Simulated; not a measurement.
# Timings for C2H6MgS: PBE, PBE0 and more

C2H6MgS has 10 atoms, and is taken here as neutral and with spin multiplicity 3, which need not be its ground state. A run at the PBE0-D4/def2-TZVP level (167 basis functions) needed 13 s, on 4 threads of an Intel Xeon at 2.5 GHz.

Neighbour distances: Mg–S 2.33 Å, C–S 1.85 Å, Mg–C 2.10 Å, C–H 1.11 Å. Single points, run with an electronic-structure code. Settings: def2-TZVP (167 functions); unrestricted; no search from other starts. Hardware for each run: 4 threads of an Intel Xeon at 2.5 GHz.

| Method | Energy (hartree) | Wall time | Notes |
| --- | --- | --- | --- |
| PBE-D4 | −677.61770 | 6.0 s | started from an earlier run |
| r²SCAN-D4 | −677.91293 | 12 s | started from an earlier run |
| PBE0-D4 | −677.67011 | 13 s |  |

No ratio to PBE-D4 is drawn for r²SCAN-D4 or PBE0-D4, because of different settings or a start from an earlier run.

The PBE0-D4 run was launched with `dft run in.yaml --threads 4 --pin off --events-out ev --progress --plain --max-ram 3916MiB`.

Each time is the wall time of a single run on a host shared with other jobs, which makes it rough. The times of the program are those of a development build of December 2026. Results belong to these settings; their convergence is not shown here.
